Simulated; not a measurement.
# CuNH3I at 4 levels of theory: results, times and hardware

CuNH3I has 6 atoms, and is taken here with a charge of +1 and with spin multiplicity 2. A run at the PBE0-D4/def2-TZVP level (144 basis functions) took 15 s, on 4 threads of an Arm Neoverse V2, building on an earlier run. Every run below took under a minute.

Neighbour distances: Cu–I 2.39 Å, Cu–N 1.95 Å, N–H 1.02 Å. Single points, run with an electronic-structure code. Settings: unrestricted; no search from other starts. Each one ran with 4 threads of an Arm Neoverse V2.
- PBE-D4 (def2-TZVP, 144 functions; core potential; started from an earlier run): 9.0 s; energy −1994.30108 hartree
- r²SCAN-D4 (def2-TZVP, 144 functions; core potential; started from an earlier run): 21 s; energy −1994.69332 hartree
- HSE06-D4 (STO-3G, 53 functions; also forces): 31 s; energy −8529.67030 hartree
- PBE0-D4 (def2-TZVP, 144 functions; core potential; started from an earlier run): 15 s; energy −1994.32183 hartree

No ratio to PBE-D4/def2-TZVP is drawn for r²SCAN-D4/def2-TZVP, HSE06-D4/STO-3G or PBE0-D4/def2-TZVP, because of different settings or a start from an earlier run. ⟨S²⟩ of the unrestricted determinant reaches 1.15, against 0.75 for a pure spin state.

The PBE0-D4/def2-TZVP run was launched with `dft run in.yaml --threads 4 --pin off --events-out ev --progress --plain --max-ram 3916MiB`.

Times are wall-clock times, each measured once on a host shared with other jobs, which makes it rough. The program was a development build of December 2026, and later builds may differ in speed. Results belong to these settings; their convergence is not shown here.
